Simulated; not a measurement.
# How long does RPA@PBE take for PbF3?

PbF3 has 4 atoms, and is taken here with a charge of −1 and with spin multiplicity 3, which need not be its ground state. A run at the RPA@PBE/def2-TZVPD level (176 basis functions) finished in 4.7 s, on 4 threads of an Arm Neoverse V1, building on an earlier run. Every run below took under ten seconds.

Neighbour distances: Pb–F 2.16 Å. Single points, run with an electronic-structure code. Settings: def2-TZVPD (176 functions); unrestricted; no search from other starts; core potential; started from an earlier run. Each one ran with 4 threads of an Arm Neoverse V1.

| Method | Energy (hartree) | Correlation energy (hartree) | Wall time | Notes |
| --- | --- | --- | --- | --- |
| PBE-D4 | −492.37772 | – | 1.8 s |  |
| B97M-V | −492.49967 | – | 7.0 s |  |
| r²SCAN-D4 | −492.58526 | – | 4.5 s |  |
| HSE06-D4 | −492.30745 | – | 3.1 s |  |
| LC-ωPBE | −492.47602 | – | 2.4 s |  |
| PBE0-D4 | −492.32044 | – | 2.9 s |  |
| PBE-QIDH | −492.04917 | – | 4.4 s | 7 frozen orbitals |
| MP2 | −491.48274 | −1.17171 | 2.9 s | 7 frozen orbitals |
| RPA@PBE | −491.90694 | −1.68208 | 4.7 s | 7 frozen orbitals |

No ratio to PBE-D4 is drawn for the higher levels, because of a start from an earlier run. The highest filled level lies above zero in at least one run, where the extra charge is then held only by the finite basis.

The RPA@PBE run was launched with `dft run in.yaml --threads 4 --pin off --events-out ev --progress --plain --max-ram 3916MiB`.

Each time is the wall time of a single run on a shared host, where other jobs can slow it. The times of the program are those of a development build of December 2026. Results belong to these settings; their convergence is not shown here.
